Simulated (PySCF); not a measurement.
# What B97-2 and PBE0 cost for C2H12GeOSi2

C2H12GeOSi2 (SMILES CO[SiH]([SiH3])[GeH2][CH3]) has 18 atoms, and is taken here as neutral and with spin multiplicity 1. An NMR calculation at the PBE0/pcSseg-1 level (200 basis functions) finished in 34 s in PySCF, on 1 thread of an Arm Neoverse V2. Every run below took under a minute.

Neighbour distances include: Ge–Si 2.38 Å, Ge–C 1.96 Å, Si–Si 2.36 Å, Si–O 1.68 Å. NMR calculations, computed with PySCF 2.14.0 (with in-house routines). Settings: pcSseg-1 (200 functions); density fitting. Each one ran with 1 thread of an Arm Neoverse V2.

| Method | Mean C shielding (ppm) | Mean H shielding (ppm) | HOMO–LUMO gap (eV) | Wall time | Notes |
| --- | --- | --- | --- | --- | --- |
| B97-2 | 159.8 | 28.44 | 6.82 | 32 s |  |
| PBE0 | 161.1 | 28.30 | 7.03 | 34 s | also field gradients |

No ratio is drawn from the two times, since the runs differ in settings.

Times are wall-clock times, each measured once on a shared host, where other jobs can slow it. Results belong to these settings; their convergence is not shown here.
